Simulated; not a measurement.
# Timings for AlNH2Se: r²SCAN, CCSD(T) and more

AlNH2Se (SMILES [NH]1[AlH][Se]1) has 5 atoms, and is taken here as neutral and with spin multiplicity 1. A run at the CCSD(T)/def2-TZVPP level (149 basis functions) needed 24 s, on 2 threads of an Arm Neoverse V1. Every run below took under a minute.

Neighbour distances include: Al–Se 2.27 Å, N–Se 2.11 Å, Al–N 1.76 Å, Al–H 1.52 Å. Single points, computed with an electronic-structure code. Hardware for each run: 2 threads of an Arm Neoverse V1.
- r²SCAN-D4 (def2-SVP, 74 functions; no search from other starts): 1.1 s; energy −2699.44852 hartree
- HF (STO-3G, 34 functions): 0.14 s; energy −2667.44246 hartree

No cost ratio is given, since the runs differ in settings.

Another geometry was used too. Neighbour distances include: Al–Se 2.26 Å, N–Se 2.10 Å, Al–N 1.79 Å, Al–H 1.56 Å. Single point, run with an electronic-structure code. Settings: def2-TZVPP (149 functions). CCSD(T) (15 frozen orbitals) took 24 s on 2 threads of an Arm Neoverse V1. Result: energy −2697.98576 hartree, correlation energy −0.59359 hartree.

The CCSD(T)/def2-TZVPP run was launched with `dft run input.yaml --threads 2 --pin off --max-ram 4350MiB --events-out events.jsonl --progress --plain --runs-dir runs`.

Each time is the wall time of a single run on a shared host, where other jobs can slow it. The program was a development build of December 2026, and later builds may differ in speed. Unless noted, its times include a search for a lower state from other starts. The results hold for the settings shown, and need not be converged.
